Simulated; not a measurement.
# What PBE and PBE0 cost for B7N7

B7N7 has 14 atoms, and is taken here with a charge of +1 and with spin multiplicity 2. A run at the PBE0-D4/def2-TZVP level (434 basis functions) finished in 7.3 min, on 4 threads of an Intel Xeon Platinum 8488C (Sapphire Rapids).

Neighbour distances: B–N 1.33 Å. Single points, run with an electronic-structure code. Settings: def2-TZVP (434 functions); unrestricted; no search from other starts. Each run used 4 threads of an Intel Xeon Platinum 8488C (Sapphire Rapids).
- PBE-D4 (started from an earlier run): 39 s; energy −556.81709 hartree
- PBE0-D4: 7.3 min; energy −556.81903 hartree

No cost ratio is given, since the runs differ in settings.

The PBE0-D4 run was launched with `dft run in.yaml --threads 4 --pin off --events-out ev --progress --plain --max-ram 6963MiB`.

Times are wall-clock times, each measured once on a shared host, where other jobs can slow it. The times of the program are those of a development build of December 2026. The results hold for the settings shown, and need not be converged.
